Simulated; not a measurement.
# What PBE and MP2 cost for CH4NO

CH4NO (SMILES NC[O]) has 7 atoms, and is taken here as neutral and with spin multiplicity 2. A run at the MP2/def2-QZVPPD level (321 basis functions) took 1.8 min, on 4 threads of an AMD EPYC (Zen 3). Every run below took under five minutes.

Neighbour distances: C–O 1.33 Å, C–N 1.44 Å, N–H 1.01 Å, C–H 1.11 to 1.12 Å. Single points, run with an electronic-structure code. Settings: unrestricted. Hardware for each run: 4 threads of an AMD EPYC (Zen 3).

| Method | Basis | Energy (hartree) | Correlation energy (hartree) | Wall time | Notes |
| --- | --- | --- | --- | --- | --- |
| LDA | def2-TZVPPD | −169.11859 | – | 9.4 s |  |
| PBE-D4 | def2-TZVPPD | −170.29220 | – | 16 s |  |
| r²SCAN-D4 | def2-TZVPPD | −170.39382 | – | 27 s |  |
| B3LYP-D4 | def2-TZVPPD | −170.49309 | – | 24 s |  |
| PBE0-D4 | def2-SVPD (95 functions) | −170.10870 | – | 6.9 s |  |
| ωB97M-V | def2-TZVPPD | −170.41404 | – | 61 s |  |
| B2PLYP | def2-TZVPPD | −170.35087 | – | 26 s | 3 frozen orbitals |
| MP2 | def2-QZVPPD (321 functions) | −170.15349 | −0.62037 | 1.8 min | 3 frozen orbitals |
| CCSD(T) | def2-TZVPPD | −170.15955 | −0.63367 | 4.8 min | 3 frozen orbitals |

No ratio to PBE-D4/def2-TZVPPD is drawn for the higher levels, because of different settings or searches for a lower state.

Neighbour distances at the start: C–O 1.32 Å, C–N 1.45 Å, N–H 1.03 Å, C–H 1.13 to 1.15 Å. Geometry optimisations, computed with an electronic-structure code. Settings: unrestricted.

| Method | Basis | Energy (hartree) | Dipole (D) | Wall time | Hardware |
| --- | --- | --- | --- | --- | --- |
| PBE-D4 | def2-SVP (62 functions) | −170.08475 | 2.09 | 13 s | 2 threads, virtual AMD Turin (Zen 5) |
| r²SCAN-D4 | def2-TZVPP (149 functions) | −170.39412 | 0.87 | 29 s | 4 threads, Intel Xeon Platinum 8259CL (Cascade Lake) |
| B3LYP-D4 | def2-TZVPP (149 functions) | −170.49390 | 0.94 | 34 s | 4 threads, Intel Xeon Platinum 8259CL (Cascade Lake) |

No ratio to PBE-D4/def2-SVP is drawn for r²SCAN-D4/def2-TZVPP or B3LYP-D4/def2-TZVPP, since the runs differ in hardware and settings.

The MP2/def2-QZVPPD run was launched with `dft run input.yaml --threads 4 --pin off --max-ram 10240MiB --backend cpu --events-out ev --progress --plain --runs-dir out`.

Each time is the wall time of a single run on a host shared with other jobs, which makes it rough. The times of the program are those of a development build of December 2026. Unless noted, its times include a search for a lower state from other starts. Results belong to these settings; their convergence is not shown here.
